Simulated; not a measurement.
What PBE and CCSD(T) cost for CH4BSe

CH4BSe has 7 atoms, and is taken here with a charge of +1 and with spin multiplicity 1. A run at the CCSD(T)/def2-TZVPP level (166 basis functions) needed 24 s, on 2 threads of an Intel Xeon. Every run below took under a minute.

Neighbour distances include: C–Se 1.86 Å, B–Se 2.02 Å, Se–H 1.47 Å, C–H 1.11 Å. Single points, run with an electronic-structure code. Settings: def2-TZVPP (166 functions). Each one ran with 2 threads of an Intel Xeon.

Method     Energy (hartree)  Correlation energy (hartree)  HOMO–LUMO gap (eV)  Wall time  Notes
PBE-D4     −2466.00804       –                             –                   1.5 s
r²SCAN-D4  −2466.40911       –                             –                   2.6 s
B3LYP-D4   −2466.51754       –                             –                   2.3 s
PBE0-D4    −2466.09347       –                             3.97                2.2 s
ωB97M-V    −2466.28901       –                             –                   6.5 s
CCSD(T)    −2464.87742       −0.56053                      –                   24 s       11 frozen orbitals

On like hardware and at like settings, r²SCAN-D4 took about 1.8 times as long as PBE-D4, ωB97M-V about 4.5 times and CCSD(T) about 16 times.

The CCSD(T) run was launched with:
    dft run in.yaml --threads 2 --pin off --events-out ev --progress --plain --max-ram 4352MiB

Each time is the wall time of a single run on a host shared with other jobs, which makes it rough. The program was a development build of December 2026, and later builds may differ in speed. Unless noted, its times include a search for a lower state from other starts. The results hold for the settings shown, and need not be converged.
